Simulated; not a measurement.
# What PBE and CCSD cost for NbSiH3

NbSiH3 has 5 atoms, and is taken here with a charge of +1 and with spin multiplicity 8, which need not be its ground state. A run at the CCSD/def2-SVP level (64 basis functions) needed 52 s, on 1 thread of an AMD EPYC 7B13 (Zen 3). Every run below took under five minutes.

Neighbour distances: Nb–Si 2.56 Å, Nb–H 2.16 Å, Si–H 1.47 to 1.53 Å. Single points, computed with an electronic-structure code. Settings: def2-SVP (64 functions); core potential. Each one ran with 1 thread of an AMD EPYC 7B13 (Zen 3).

| Method | Energy (hartree) | Correlation energy (hartree) | Wall time | Notes |
| --- | --- | --- | --- | --- |
| PBE | −347.32746 | – | 29 s | unrestricted |
| r²SCAN | −347.47094 | – | 89 s | unrestricted; also forces |
| HF | −346.34959 | – | 7.5 s | unrestricted |
| B3LYP | −347.48468 | – | 50 s | unrestricted |
| PBE0 | −347.32170 | – | 36 s | unrestricted; also forces |
| ωB97M-V | −347.31454 | – | 2.3 min | unrestricted; also forces |
| B2PLYP | −347.12687 | – | 38 s | 9 frozen orbitals; unrestricted |
| MRCISD+Q(11,11) | −346.50525 | – | 39 s | frozen core; restricted open-shell |
| CCSD | −346.50556 | −0.15598 | 52 s | 9 frozen orbitals; unrestricted; also forces |

No ratio to PBE is drawn for the higher levels, because of different settings or searches for a lower state. The T1 diagnostic reaches 0.049, so coupled cluster is less dependable here than usual.

The CCSD run was launched with `dft run in.yaml --threads 1 --pin off --events-out ev --progress --plain --max-ram 2393MiB`.

Each time is the wall time of a single run on a host shared with other jobs, which makes it rough. The times of the program are those of a development build of December 2026. Unless noted, its times include a search for a lower state from other starts. The results hold for the settings shown, and need not be converged.
